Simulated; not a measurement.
# How long does r²SCAN take for C2FNaO?

C2FNaO has 5 atoms, and is taken here as neutral and with spin multiplicity 1. A run at the r²SCAN-D4/def2-SVP level (71 basis functions) needed 3.9 s, on 1 thread of an AMD EPYC (Zen 3). Every run below took under ten seconds.

Neighbour distances include: Na–O 1.84 Å, Na–C 2.50 Å, C–F 1.34 Å, C–O 1.25 Å. Single points, computed with an electronic-structure code. Hardware for each run: 1 thread of an AMD EPYC (Zen 3).
- r²SCAN-D4 (def2-SVP, 71 functions; no search from other starts): 3.9 s; energy −413.06925 hartree
- HF (STO-3G, 29 functions): 0.52 s; energy −406.43981 hartree

No ratio is drawn from the two times, since the runs differ in settings.

The r²SCAN-D4/def2-SVP run was launched with `dft run input.yaml --threads 1 --pin off --max-ram 2610MiB --events-out events.jsonl --progress --plain --runs-dir runs`.

Each time is the wall time of a single run on a shared host, where other jobs can slow it. The times of the program are those of a development build of December 2026. Unless noted, its times include a search for a lower state from other starts. Results belong to these settings; their convergence is not shown here.
